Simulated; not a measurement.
# InGeH3F2 at 2 levels of theory: results, times and hardware

InGeH3F2 has 7 atoms, and is taken here as neutral and with spin multiplicity 1. A run at the CCSD(T)/def2-SVP level (101 basis functions) took 20 s, on 1 thread of an Intel Xeon Platinum 8259CL (Cascade Lake). Every run below took under a minute.

Neighbour distances include: In–Ge 3.24 Å, In–F 2.17 Å, Ge–F 1.95 Å, In–H 1.70 Å. Single points, computed with an electronic-structure code. Settings: core potential. Each one ran with 1 thread of an Intel Xeon Platinum 8259CL (Cascade Lake).
- MP2 (def2-TZVPP, 202 functions; 15 frozen orbitals): 12 s; energy −2466.39671 hartree, correlation energy −1.03902 hartree
- CCSD(T) (def2-SVP, 101 functions; 15 frozen orbitals): 20 s; energy −2465.56129 hartree, correlation energy −0.72454 hartree

No ratio is drawn from the two times, since the runs differ in settings.

The CCSD(T)/def2-SVP run was launched with `dft run input.yaml --threads 1 --pin off --max-ram 2610MiB --events-out events.jsonl --progress --plain --runs-dir runs`.

Times are wall-clock times, each measured once on a host shared with other jobs, which makes it rough. The program was a development build of December 2026, and later builds may differ in speed. Unless noted, its times include a search for a lower state from other starts. Results belong to these settings; their convergence is not shown here.
